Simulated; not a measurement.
# The cost of calculations on CH6Ge2

CH6Ge2 (SMILES [GeH][CH2][GeH3]) has 9 atoms, and is taken here as neutral and with spin multiplicity 1. A run at the r²SCAN-D4/def2-SVP level (108 basis functions) needed 1.3 s, on 2 threads of an Intel Xeon Platinum 8488C (Sapphire Rapids). Every run below took under ten seconds.

Neighbour distances: Ge–C 1.97 to 2.02 Å, Ge–H 1.49 to 1.63 Å, C–H 1.09 Å. Single points, computed with an electronic-structure code. Hardware for each run: 2 threads of an Intel Xeon Platinum 8488C (Sapphire Rapids).
- r²SCAN-D4 (def2-SVP, 108 functions; no search from other starts): 1.3 s; energy −4195.07460 hartree, HOMO–LUMO gap 2.38 eV
- HF (STO-3G, 47 functions): 0.24 s; energy −4144.36305 hartree

No cost ratio is given, since the runs differ in settings.

The r²SCAN-D4/def2-SVP run was launched with `dft run input.yaml --threads 2 --pin off --max-ram 4350MiB --events-out events.jsonl --progress --plain --runs-dir runs`.

Each time is the wall time of a single run on a shared host, where other jobs can slow it. The times of the program are those of a development build of December 2026. Unless noted, its times include a search for a lower state from other starts. The results hold for the settings shown, and need not be converged.
